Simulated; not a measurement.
# BGeSiH2O: results and run times by method

BGeSiH2O (SMILES [O-][B]=[Ge]=[SiH2]) has 6 atoms, and is taken here with a charge of −1 and with spin multiplicity 3, which need not be its ground state. A run at the PBE0/def2-TZVPD level (192 basis functions) finished in 6.0 s, on 2 threads of an Intel Xeon 6975P-C (Granite Rapids).

Neighbour distances: Ge–Si 2.25 Å, B–Ge 2.05 Å, B–O 1.23 Å, Si–H 1.51 to 1.52 Å. Single point, run with an electronic-structure code. Settings: def2-TZVPD (192 functions); unrestricted. PBE0 took 6.0 s on 2 threads of an Intel Xeon 6975P-C (Granite Rapids). Result: energy −2467.35432 hartree.

Another geometry was used too. Neighbour distances: Ge–Si 2.19 Å, B–Ge 1.98 Å, B–O 1.22 Å, Si–H 1.50 to 1.51 Å. Single point, run with an electronic-structure code. Settings: def2-SVPD (121 functions); unrestricted; no search from other starts. r²SCAN-D4 took 2.2 s on 2 threads of an Intel Xeon 6975P-C (Granite Rapids). Result: energy −2467.29701 hartree.

The highest filled level lies above zero in at least one run, where the extra charge is then held only by the finite basis.

The PBE0/def2-TZVPD run was launched with `dft run input.yaml --threads 2 --pin off --max-ram 4350MiB --events-out events.jsonl --progress --plain --runs-dir runs`.

Times are wall-clock times, each measured once on a shared host, where other jobs can slow it. The times of the program are those of a development build of December 2026. Unless noted, its times include a search for a lower state from other starts. Results belong to these settings; their convergence is not shown here.
